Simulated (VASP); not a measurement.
# How long does r²SCAN take for Ga4BAs3?

The system is a crystal of composition Ga4BAs3. A run at the r²SCAN level (8 atoms, 6×6×6 k mesh) took 5.8 min in VASP, with 1 MPI rank on an Intel Xeon. Every run below took under ten minutes.

Cell: 8 atoms, space group P-43m, edges of 5.528 Å, angles of 90°, 21.12 Å³ per atom. Single points with forces and stress, computed with VASP 6.6.1. Settings: a 6×6×6 k mesh; no spin polarisation. Each one ran with 1 MPI rank on an Intel Xeon.

| Method | Basis | Gap (eV) | Pressure (GPa) | Largest force (eV/Å) | Wall time |
| --- | --- | --- | --- | --- | --- |
| PBE | PAW (As, B, Ga_d), 520 eV | none | 0.1 | 0.010 | 2.6 min |
| r²SCAN | PAW (As, B, Ga_d), 550 eV | none | −2.4 | 0.141 | 5.8 min |

No cost ratio is given, since the runs differ in settings. The time of r²SCAN includes a first step with PBE, which took 1.9 min.

Each step of the r²SCAN run was launched with `mpirun -np 1 vasp_std > vasp.out`.

Each time is the wall time of a single run on a host shared with other jobs, which makes it rough. Results belong to these settings; their convergence is not shown here.
